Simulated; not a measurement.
# How long does CCSD(T) take for CH3B2Cl?

CH3B2Cl has 7 atoms, and is taken here as neutral and with spin multiplicity 1. A run at the CCSD(T)/def2-TZVPP level (177 basis functions) took 26 s, on 2 threads of an Arm Neoverse V2. Every run below took under a minute.

Neighbour distances include: B–C 1.36 to 1.61 Å, B–B 1.52 Å, Cl–H 1.29 Å, C–H 1.08 Å. No bond of normal length joins HCl and CH2B2, which come within 2.41 Å. Single points, computed with an electronic-structure code. Settings: def2-TZVPP (177 functions). Each run used 2 threads of an Arm Neoverse V2.

| Method | Energy (hartree) | Correlation energy (hartree) | HOMO–LUMO gap (eV) | Wall time | Notes |
| --- | --- | --- | --- | --- | --- |
| PBE-D4 | −549.40358 | – | – | 1.4 s |  |
| r²SCAN-D4 | −549.63437 | – | – | 3.0 s |  |
| B3LYP-D4 | −549.75950 | – | – | 2.0 s |  |
| PBE0-D4 | −549.45189 | – | 5.58 | 1.9 s |  |
| ωB97M-V | −549.65743 | – | – | 6.5 s |  |
| CCSD(T) | −549.01325 | −0.62518 | – | 26 s | 8 frozen orbitals |

With matching settings and hardware, r²SCAN-D4 took about 2.1 times as long as PBE-D4, ωB97M-V about 4.7 times and CCSD(T) about 19 times.

The CCSD(T) run was launched with `dft run in.yaml --threads 2 --pin off --events-out ev --progress --plain --max-ram 4352MiB`.

Times are wall-clock times, each measured once on a host shared with other jobs, which makes it rough. The program was a development build of December 2026, and later builds may differ in speed. Unless noted, its times include a search for a lower state from other starts. Results belong to these settings; their convergence is not shown here.
